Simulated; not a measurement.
# How long does LC-ωPBE take for WCl4F2?

WCl4F2 has 7 atoms, and is taken here with a charge of +1 and with spin multiplicity 2. A run at the LC-ωPBE/ANO-RCC-VTZP level (300 basis functions) took 7.5 min, on 4 threads of an Intel Xeon Platinum 8259CL (Cascade Lake). Every run below took under ten minutes.

Neighbour distances: W–Cl 2.27 to 2.28 Å, W–F 1.85 Å. Single points, run with an electronic-structure code. Settings: unrestricted. Hardware for each run: 4 threads of an Intel Xeon Platinum 8259CL (Cascade Lake).

| Method | Basis | Energy (hartree) | Wall time | Notes |
| --- | --- | --- | --- | --- |
| PBEsol-D3(BJ) | def2-mTZVPP (192 functions) | −2103.27541 | 34 s | core potential; also forces |
| LC-ωPBE | ANO-RCC-VTZP (300 functions) | −18190.98467 | 7.5 min |  |

No cost ratio is given, since the runs differ in settings.

The LC-ωPBE/ANO-RCC-VTZP run was launched with `dft run in.yaml --threads 4 --pin off --events-out ev --progress --plain --max-ram 11315MiB`.

Times are wall-clock times, each measured once on a host shared with other jobs, which makes it rough. The times of the program are those of a development build of December 2026. Unless noted, its times include a search for a lower state from other starts. The results hold for the settings shown, and need not be converged.
